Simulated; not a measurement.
# What PBE and CCSD(T) cost for NbHO3

NbHO3 has 5 atoms, and is taken here as neutral and with spin multiplicity 1. A run at the CCSD(T)/def2-TZVPP level (163 basis functions) finished in 63 s, on 2 threads of an Arm Neoverse V2, building on an earlier run.

Neighbour distances: Nb–O 1.70 to 1.93 Å, O–O 1.46 Å, Nb–H 1.79 Å. Single points, run with an electronic-structure code. Settings: no search from other starts; core potential; started from an earlier run. Each run used 2 threads of an Arm Neoverse V2.
- PBE-D4 (def2-TZVP, 139 functions; also forces): 1.8 s; energy −283.15561 hartree, HOMO–LUMO gap 1.91 eV, dipole 4.81 D
- r²SCAN-D4 (def2-TZVP, 139 functions): 2.8 s; energy −283.26649 hartree, HOMO–LUMO gap 2.26 eV
- CAM-B3LYP-D4 (def2-TZVP, 139 functions): 2.0 s; energy −283.20800 hartree, HOMO–LUMO gap 6.40 eV
- HSE06-D4 (def2-TZVP, 139 functions): 1.8 s; energy −283.06612 hartree, HOMO–LUMO gap 3.41 eV
- PBE0-D4 (def2-TZVP, 139 functions): 1.6 s; energy −283.07607 hartree, HOMO–LUMO gap 4.19 eV
- CCSD(T) (def2-TZVPP, 163 functions; 3 frozen orbitals): 63 s; energy −282.79167 hartree, correlation energy −1.23110 hartree

No ratio to PBE-D4/def2-TZVP is drawn for the higher levels, since the runs differ in settings.

The CCSD(T)/def2-TZVPP run was launched with `dft run in.yaml --threads 2 --pin off --events-out ev --progress --plain --max-ram 4352MiB`.

Times are wall-clock times, each measured once on a host shared with other jobs, which makes it rough. The program was a development build of December 2026, and later builds may differ in speed. The results hold for the settings shown, and need not be converged.
